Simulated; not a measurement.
# How long does HSE06 take for LaHf31HO64?

The system is a supercell of composition LaHf31HO64. A run at the HSE06 level (97 atoms, 1×1×1 k mesh) needed 20 s, on one NVIDIA H100 GPU and 4 threads of an AMD EPYC 7R13 (Zen 3), building on an earlier run.

Cell: 97 atoms, edges of 10.323, 10.425 and 10.705 Å, angles of 90°, 99.7° and 90°, 11.71 Å³ per atom. Single points with forces, computed with an electronic-structure code. Settings: a 1×1×1 k mesh; no spin polarisation. Each one ran with one NVIDIA H100 GPU and 4 threads of an AMD EPYC 7R13 (Zen 3).

| Method | Basis | Gap (eV) | Largest force (eV/Å) | Wall time | Notes |
| --- | --- | --- | --- | --- | --- |
| PBE | PAW (an earlier set), 420 eV | 4.03 | 0.018 | 3.3 s | started from an earlier run |
| r²SCAN | PAW (an earlier set), 500 eV | 4.53 | 0.469 | 3.6 s |  |
| HSE06 | PAW (an earlier set), 420 eV | 5.63 | 0.606 | 20 s | started from an earlier run; also populations and analysis of states |

No ratio to PBE is drawn for r²SCAN or HSE06, since the runs differ in settings. From PBE to HSE06 the gap goes from 4.03 to 5.63 eV.

Times are wall-clock times, each measured once on a shared host, where other jobs can slow it. Other jobs may have used the GPU too. The times of the program are those of a development build of December 2026. Gaps lie between the cell's highest filled and lowest empty level on the k mesh. Results belong to these settings; their convergence is not shown here.
